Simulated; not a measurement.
What r²SCAN and CCSD(T) cost for C2H4AlN

C2H4AlN (SMILES [C-]#[N+][AlH][CH3]) has 8 atoms, and is taken here as neutral and with spin multiplicity 1. A run at the CCSD(T)/def2-TZVP level (154 basis functions) finished in 15 s, on 2 threads of an Arm Neoverse V2.

Neighbour distances include: Al–N 1.83 Å, Al–C 1.95 Å, C–N 1.18 Å, Al–H 1.58 Å. Single points, computed with an electronic-structure code. Hardware for each run: 2 threads of an Arm Neoverse V2.

Method   Basis                       Energy (hartree)  Correlation energy (hartree)  HOMO–LUMO gap (eV)  Dipole (D)  Wall time  Notes
PBE0     def2-TZVPD (190 functions)  −375.57565        –                             6.87                3.68        3.6 s      also forces
CCSD(T)  def2-TZVP (154 functions)   −375.13593        −0.62249                      –                   –           15 s       8 frozen orbitals

No ratio is drawn from the two times, since the runs differ in settings.

Another geometry was used too. Neighbour distances include: Al–N 1.81 Å, Al–C 1.98 Å, C–N 1.18 Å, Al–H 1.54 Å. Single point, computed with an electronic-structure code. Settings: def2-SVP (80 functions); no search from other starts. r²SCAN-D4 took 0.96 s on 2 threads of an Arm Neoverse V2. Result: energy −375.50740 hartree.

The CCSD(T)/def2-TZVP run was launched with:
    dft run input.yaml --threads 2 --pin off --max-ram 4350MiB --events-out events.jsonl --progress --plain --runs-dir runs

Times are wall-clock times, each measured once on a host shared with other jobs, which makes it rough. The times of the program are those of a development build of December 2026. Unless noted, its times include a search for a lower state from other starts. The results hold for the settings shown, and need not be converged.
